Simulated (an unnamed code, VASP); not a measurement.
# What PBE and HSE06 cost for BeH2

The system is a crystal of composition BeH2. A run at the HSE06 level (6 atoms, 4×4×6 k mesh) finished in 3.5 min in the unnamed code, on 1 thread of an Intel Xeon 6975P-C (Granite Rapids).

Cell: 6 atoms, space group P4_2/mcm, edges of 4.876, 4.876 and 3.916 Å, angles of 90°, 15.52 Å³ per atom. Single points, run with the unnamed code. Settings: no spin polarisation. Each run used 1 thread of an Intel Xeon 6975P-C (Granite Rapids).

| Method | Basis | k mesh | Gap (eV) | Pressure (GPa) | Largest force (eV/Å) | Wall time | Notes |
| --- | --- | --- | --- | --- | --- | --- | --- |
| PBE | PAW, 420 eV | 6×6×6 | 5.11 | – | – | 2.9 s | started from an earlier run; also bands on a path |
| r²SCAN | PAW, 500 eV | 6×6×6 | 5.64 | −0.3 | 0.073 | 3.3 s | also forces and stress |
| HSE06 | PAW, 420 eV | 4×4×6 | 6.34 | −0.3 | 0.052 | 3.5 min | also forces, stress, bands on a path, DOS, populations and fields on a grid |

No ratio to PBE is drawn for r²SCAN or HSE06, since the runs differ in settings.

The cell is the same as above. Single points with forces and stress, run with VASP 6.6.1. Settings: no spin polarisation. Each one ran with 1 MPI rank on an AMD EPYC (Zen 5).

| Method | Basis | k mesh | Gap (eV) | Pressure (GPa) | Largest force (eV/Å) | Notes |
| --- | --- | --- | --- | --- | --- | --- |
| PBE | PAW (Be, H), 600 eV | 6×6×6 | 5.10 | 0.0 | 0.011 | also fields on a grid |
| r²SCAN | PAW (Be, H), 660 eV | 6×6×6 | 5.65 | −0.2 | 0.060 |  |
| HSE06 | PAW (Be, H), 520 eV | 4×4×6 | 6.33 | −0.3 | 0.044 |  |

The HSE06 (unnamed code) run was launched with `dft run input.yaml --threads 1 --pin off --max-ram 2560MiB --backend cpu --events-out ev --progress --plain --runs-dir out`.

Times are wall-clock times, each measured once on a host shared with other jobs, which makes it rough. The unnamed code was a development build of December 2026, and later builds may differ in speed. Gaps are read on the k mesh, which can miss the band edges. The results hold for the settings shown, and need not be converged.
